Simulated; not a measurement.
# The cost of calculations on C4H14AlNSi

C4H14AlNSi has 21 atoms, and is taken here as neutral and with spin multiplicity 1. A run at the CCSD(T)/def2-TZVPP level finished in 19 s, on one NVIDIA H100 GPU and 4 threads of an AMD EPYC 7R13 (Zen 3).

Neighbour distances include: Si–N 1.74 Å, Al–N 1.80 Å, Al–C 1.97 Å, C–C 1.53 Å. Single points, computed with an electronic-structure code. Settings: def2-TZVPP. Each one ran with one NVIDIA H100 GPU and 4 threads of an AMD EPYC 7R13 (Zen 3).

| Method | Energy (hartree) | Dipole (D) | Wall time | Notes |
| --- | --- | --- | --- | --- |
| PBE-D4 | −747.11237 | 1.13 | 2.1 s | also forces |
| r²SCAN-D4 | −747.50972 | 1.13 | 2.3 s | also forces |
| B3LYP-D4 | −747.77996 | 1.08 | 2.3 s | also forces |
| PBE0-D4 | −747.20205 | 1.12 | 2.4 s | also forces |
| ωB97M-V | −747.52867 | 1.11 | 3.6 s | also forces |
| PBE-QIDH | −746.99026 | – | 3.2 s |  |
| MP2 | −746.22115 | – | 1.9 s |  |
| CCSD(T) | −746.34944 | – | 19 s |  |

No ratio to PBE-D4 is drawn for the higher levels, because of different settings or a GPU on a shared host.

Each time is the wall time of a single run on a host shared with other jobs, which makes it rough. Other jobs may have used the GPU too. The program was a development build of December 2026, and later builds may differ in speed. Unless noted, its times include a search for a lower state from other starts. Results belong to these settings; their convergence is not shown here.
